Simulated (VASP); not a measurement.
# The cost of calculations on BaBe2P2O8

The system is a crystal of composition BaBe2P2O8. A run at the r²SCAN level (13 atoms, 5×5×3 k mesh) took 7.2 min in VASP, with 1 MPI rank on an AMD EPYC 7R13 (Zen 3). Every run below took under ten minutes.

Cell: 13 atoms, space group P-3m1, edges of 5.109, 5.109 and 7.500 Å, angles of 90°, 90° and 120°, 13.04 Å³ per atom. Single points with forces, stress and field gradients, run with VASP 6.6.1. Settings: a 5×5×3 k mesh; no spin polarisation. Each one ran with 1 MPI rank on an AMD EPYC 7R13 (Zen 3).

| Method | Basis | Gap (eV) | Pressure (GPa) | Largest force (eV/Å) | Wall time |
| --- | --- | --- | --- | --- | --- |
| PBE | PAW (Ba_sv, Be, O, P), 520 eV | 5.14 | 0.2 | 0.191 | 2.0 min |
| r²SCAN | PAW (Ba_sv, Be, O, P), 580 eV | 5.57 | −4.5 | 0.625 | 7.2 min |

No ratio is drawn from the two times, since the runs differ in settings. The time of r²SCAN includes a first step with PBE, which took 1.8 min. A busy host probably lengthened the run of r²SCAN.

Each step of the r²SCAN run was launched with `mpirun -np 1 vasp_std > vasp.out`.

Each time is the wall time of a single run on a shared host, where other jobs can slow it. Gaps are read on the k mesh, which can miss the band edges. Results belong to these settings; their convergence is not shown here.
